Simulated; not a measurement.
How long does CCSD(T) take for CH2ISi?

CH2ISi (SMILES [CH-]=[SiH]I) has 5 atoms, and is taken here with a charge of −1 and with spin multiplicity 1. A run at the CCSD(T)/def2-TZVPPD level (178 basis functions) took 74 s, on 2 threads of an Arm Neoverse V1. Every run below took under five minutes.

Neighbour distances: Si–I 2.53 Å, Si–C 1.70 Å, Si–H 1.51 Å, C–H 1.10 Å. Single points, run with an electronic-structure code. Settings: def2-TZVPPD (178 functions); core potential. Each one ran with 2 threads of an Arm Neoverse V1.

Method     Energy (hartree)  Correlation energy (hartree)  HOMO–LUMO gap (eV)  Wall time  Notes
PBE-D4     −626.29886        –                             –                   2.6 s
r²SCAN-D4  −626.57062        –                             –                   5.5 s
B3LYP-D4   −626.62978        –                             –                   4.1 s
PBE0-D4    −626.34695        –                             3.90                3.9 s
ωB97M-V    −626.44293        –                             –                   13 s
CCSD(T)    −625.40102        −0.81907                      –                   74 s       10 frozen orbitals

On like hardware and at like settings, ωB97M-V took about 2.3 times as long as r²SCAN-D4, and CCSD(T) about 13 times.

The CCSD(T) run was launched with:
    dft run in.yaml --threads 2 --pin off --events-out ev --progress --plain --max-ram 4352MiB

Each time is the wall time of a single run on a shared host, where other jobs can slow it. The times of the program are those of a development build of December 2026. Unless noted, its times include a search for a lower state from other starts. Results belong to these settings; their convergence is not shown here.
